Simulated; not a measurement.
# How long does CCSD(T) take for C5H5F3Ti?

C5H5F3Ti has 14 atoms, and is taken here as neutral and with spin multiplicity 1. A run at the CCSD(T)/def2-SVP level (168 basis functions) needed 2.3 min, on 4 threads of an Arm Neoverse V2, building on an earlier run.

Neighbour distances: Ti–F 1.76 Å, Ti–C 2.38 Å, C–C 1.42 Å, C–H 1.09 Å. Single points, computed with an electronic-structure code. Settings: no search from other starts. Each run used 4 threads of an Arm Neoverse V2.

| Method | Basis | Energy (hartree) | Correlation energy (hartree) | HOMO–LUMO gap (eV) | Dipole (D) | Wall time | Notes |
| --- | --- | --- | --- | --- | --- | --- | --- |
| LDA | def2-TZVP (323 functions) | −1337.30438 | – | 3.67 | – | 3.6 s | started from an earlier run |
| PBE-D4 | def2-TZVP (323 functions) | −1342.26272 | – | 3.75 | – | 6.5 s | started from an earlier run |
| r²SCAN-D4 | def2-TZVP (323 functions) | −1342.74513 | – | 4.03 | 3.34 | 15 s | started from an earlier run; also forces |
| HF | STO-3G (63 functions) | −1324.20304 | – | 15.81 | – | 0.45 s |  |
| PBE0-D4 | def2-TZVP (323 functions) | −1342.27502 | – | 5.89 | – | 11 s | started from an earlier run |
| ωB97M-V | def2-TZVP (323 functions) | −1342.77291 | – | 10.23 | – | 29 s | started from an earlier run |
| ωB97X-V | def2-TZVP (323 functions) | −1342.70163 | – | 10.32 | – | 25 s | started from an earlier run |
| MP2 | def2-TZVP (323 functions) | −1341.33382 | −1.95159 | – | – | 14 s | 13 frozen orbitals; started from an earlier run |
| RPA@PBE | def2-TZVP (323 functions) | −1342.19221 | −2.96774 | – | – | 21 s | 13 frozen orbitals; started from an earlier run |
| CCSD(T) | def2-SVP (168 functions) | −1340.30497 | −1.63837 | – | – | 2.3 min | 13 frozen orbitals; started from an earlier run |

No ratio to PBE-D4/def2-TZVP is drawn for the higher levels, because of different settings or a start from an earlier run.

The CCSD(T)/def2-SVP run was launched with `dft run in.yaml --threads 4 --pin off --events-out ev --progress --plain --max-ram 4787MiB`.

Each time is the wall time of a single run on a shared host, where other jobs can slow it. The times of the program are those of a development build of December 2026. Results belong to these settings; their convergence is not shown here.
